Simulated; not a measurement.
The cost of calculations on SnSi2NH6F

SnSi2NH6F (SMILES F[SiH2]N[SiH2][SnH]) has 11 atoms, and is taken here as neutral and with spin multiplicity 1. A run at the CCSD(T)/def2-SVP level (120 basis functions) needed 22 s, on 2 threads of an Arm Neoverse V1. Every run below took under a minute.

Neighbour distances include: Sn–Si 2.68 Å, Si–F 1.68 Å, Si–N 1.70 to 1.78 Å, Sn–H 1.79 Å. Single points, run with an electronic-structure code. Settings: core potential. Each run used 2 threads of an Arm Neoverse V1.

Method   Basis                       Energy (hartree)  Correlation energy (hartree)  Wall time  Notes
MP2      def2-TZVPP (280 functions)  −949.81330        −1.01932                      12 s       16 frozen orbitals
CCSD(T)  def2-SVP (120 functions)    −949.10078        −0.71942                      22 s       16 frozen orbitals

No ratio is drawn from the two times, since the runs differ in settings.

Another geometry was used too. Neighbour distances include: Sn–Si 2.61 Å, Si–F 1.61 Å, Si–N 1.70 to 1.77 Å, Sn–H 1.80 Å. Single point, run with an electronic-structure code. Settings: def2-SVP (120 functions); no search from other starts; core potential. r²SCAN-D4 took 2.6 s on 2 threads of an Arm Neoverse V1. Result: energy −951.20909 hartree, HOMO–LUMO gap 2.18 eV.

The CCSD(T)/def2-SVP run was launched with:
    dft run input.yaml --threads 2 --pin off --max-ram 5220MiB --events-out events.jsonl --progress --plain --runs-dir runs

Times are wall-clock times, each measured once on a shared host, where other jobs can slow it. The times of the program are those of a development build of December 2026. Unless noted, its times include a search for a lower state from other starts. Results belong to these settings; their convergence is not shown here.
